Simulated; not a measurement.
# The cost of calculations on TaGe

TaGe has 2 atoms, and is taken here as neutral and with spin multiplicity 4, which need not be its ground state. A run at the CCSDT(Q)/def2-TZVPP level (104 basis functions) finished in 1.8 min, on one NVIDIA H100 GPU and 2 threads of an AMD EPYC 7R13 (Zen 3).

Neighbour distances: Ta–Ge 2.42 Å. Single points, run with an electronic-structure code. Settings: core potential.

| Method | Basis | Energy (hartree) | Correlation energy (hartree) | Dipole (D) | Wall time | Hardware | Notes |
| --- | --- | --- | --- | --- | --- | --- | --- |
| PBE | def2-TZVPP (104 functions) | −2133.57891 | – | – | 29 s | 1 × NVIDIA H100 + 2 threads, AMD EPYC 7R13 (Zen 3) | unrestricted |
| r²SCAN | def2-TZVPP (104 functions) | −2133.87377 | – | 2.79 | 32 s | 1 × NVIDIA H100 + 2 threads, AMD EPYC 7R13 (Zen 3) | unrestricted; also forces |
| HF | def2-TZVPP (104 functions) | −2131.64360 | – | – | 66 s | 1 thread, AMD EPYC 7R13 (Zen 3) | unrestricted |
| B3LYP | def2-TZVPP (104 functions) | −2133.92191 | – | – | 10 s | 1 × NVIDIA H100 + 2 threads, AMD EPYC 7R13 (Zen 3) | unrestricted |
| CAM-B3LYP | def2-TZVPP (104 functions) | −2133.90907 | – | – | 8.5 s | 1 × NVIDIA H100 + 2 threads, AMD EPYC 7R13 (Zen 3) | unrestricted |
| PBE0 | def2-TZVPP (104 functions) | −2133.57876 | – | 2.86 | 16 s | 1 × NVIDIA H100 + 2 threads, AMD EPYC 7R13 (Zen 3) | unrestricted; also forces |
| B2PLYP | def2-TZVPP (104 functions) | −2133.25470 | – | – | 17 s | 1 × NVIDIA H100 + 2 threads, AMD EPYC 7R13 (Zen 3) | 18 frozen orbitals; unrestricted |
| RPA@PBE | def2-TZVPP (104 functions) | −2131.96235 | −0.38722 | – | 33 s | 1 × NVIDIA H100 + 2 threads, AMD EPYC 7R13 (Zen 3) | 18 frozen orbitals; unrestricted |
| CCSD(T) | def2-TZVPP (104 functions) | −2131.85178 | −0.24911 | – | 42 s | 1 × NVIDIA H100 + 2 threads, AMD EPYC 7R13 (Zen 3) | 18 frozen orbitals; restricted open-shell |
| CCSD(T) | def2-QZVPP (170 functions) | −2131.90396 | −0.25832 | – | 78 s | 1 × NVIDIA H100 + 2 threads, AMD EPYC 7R13 (Zen 3) | 18 frozen orbitals; restricted open-shell |
| CCSDT(Q) | def2-TZVPP (104 functions) | −2131.85596 | −0.25329 | – | 1.8 min | 1 × NVIDIA H100 + 2 threads, AMD EPYC 7R13 (Zen 3) | 18 frozen orbitals; restricted open-shell |

No ratio to PBE/def2-TZVPP is drawn for the higher levels, because of different settings or searches for a lower state. ⟨S²⟩ of the unrestricted determinant reaches 5.18, against 3.75 for a pure spin state. CCSDT(Q)/def2-TZVPP lies 4.18 millihartree below CCSD(T)/def2-TZVPP. The T1 diagnostic reaches 0.064, so coupled cluster is less dependable here than usual.

The CCSDT(Q)/def2-TZVPP run was launched with `dft run in.yaml --threads 2 --pin off --events-out ev --progress --plain --max-ram 24576MiB --backend cuda --devices 0, --max-vram 18GiB`.

Times are wall-clock times, each measured once on a shared host, where other jobs can slow it. Other jobs may have used the GPU too. The program was a development build of December 2026, and later builds may differ in speed. Unless noted, its times include a search for a lower state from other starts. Results belong to these settings; their convergence is not shown here.
